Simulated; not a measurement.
# Timings for InSnSi2H3: HF and r²SCAN

InSnSi2H3 has 7 atoms, and is taken here with a charge of +1 and with spin multiplicity 2. A run at the r²SCAN-D4/def2-SVP level (103 basis functions) took 6.0 s, on 2 threads of an Intel Xeon Platinum 8259CL (Cascade Lake).

Neighbour distances include: Sn–Si 2.68 Å, In–Si 2.95 Å, Si–Si 2.37 Å, Sn–H 2.12 Å. No bond of normal length joins InSnSi2H2 and H, which come within 2.40 Å. Single points, run with an electronic-structure code. Settings: unrestricted. Hardware for each run: 2 threads of an Intel Xeon Platinum 8259CL (Cascade Lake).
- r²SCAN-D4 (def2-SVP, 103 functions; no search from other starts; core potential): 6.0 s; energy −984.73190 hartree
- HF (STO-3G, 75 functions): 41 s; energy −12218.70115 hartree

No ratio is drawn from the two times, since the runs differ in settings. ⟨S²⟩ of the unrestricted determinant reaches 1.92, against 0.75 for a pure spin state.

The r²SCAN-D4/def2-SVP run was launched with `dft run input.yaml --threads 2 --pin off --max-ram 4350MiB --events-out events.jsonl --progress --plain --runs-dir runs`.

Times are wall-clock times, each measured once on a host shared with other jobs, which makes it rough. The times of the program are those of a development build of December 2026. Unless noted, its times include a search for a lower state from other starts. Results belong to these settings; their convergence is not shown here.
